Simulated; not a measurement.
# How long does MP2 take for Sn26H33?

Sn26H33 has 59 atoms, and is taken here with a charge of +1 and with spin multiplicity 1. A run at the MP2/def2-SVP level (841 basis functions) took 18 s, on one NVIDIA H100 GPU and 11 threads of an AMD EPYC 7R13 (Zen 3), building on an earlier run.

Neighbour distances: Sn–Sn 2.78 to 2.88 Å, Sn–H 1.71 to 1.73 Å. Single points, computed with an electronic-structure code. Settings: core potential. Each run used one NVIDIA H100 GPU and 11 threads of an AMD EPYC 7R13 (Zen 3).

| Method | Basis | Energy (hartree) | Correlation energy (hartree) | HOMO–LUMO gap (eV) | Wall time | Notes |
| --- | --- | --- | --- | --- | --- | --- |
| PBE-D4 | def2-TZVP (1498 functions) | −5592.14769 | – | 1.37 | 8.5 s | no search from other starts; density fitting; started from an earlier run |
| r²SCAN-D4 | def2-SVP (841 functions) | −5594.08378 | – | 1.51 | 5.5 s | no search from other starts; density fitting; started from an earlier run |
| HSE06-D4 | def2-SVP (841 functions) | −5592.22094 | – | 1.89 | 11 s | no search from other starts; density fitting; started from an earlier run |
| PBE0-D4 | def2-TZVP (1498 functions) | −5592.43476 | – | 2.54 | 17 s | no search from other starts; density fitting; started from an earlier run |
| ωB97M-V | def2-SVP (841 functions) | −5590.59852 | – | – | 17 s | density fitting |
| MP2 | def2-SVP (841 functions) | −5569.42938 | −2.91593 | – | 18 s | 104 frozen orbitals; no search from other starts; started from an earlier run |

No ratio to PBE-D4/def2-TZVP is drawn for the higher levels, because of different settings or a start from an earlier run.

The MP2/def2-SVP run was launched with `dft run in.yaml --threads 11 --pin off --events-out ev --progress --plain --max-ram 166912MiB --backend cuda --devices 0, --max-vram 75GiB`.

Times are wall-clock times, each measured once on a shared host, where other jobs can slow it. The times of the program are those of a development build of December 2026. Unless noted, its times include a search for a lower state from other starts. Results belong to these settings; their convergence is not shown here.
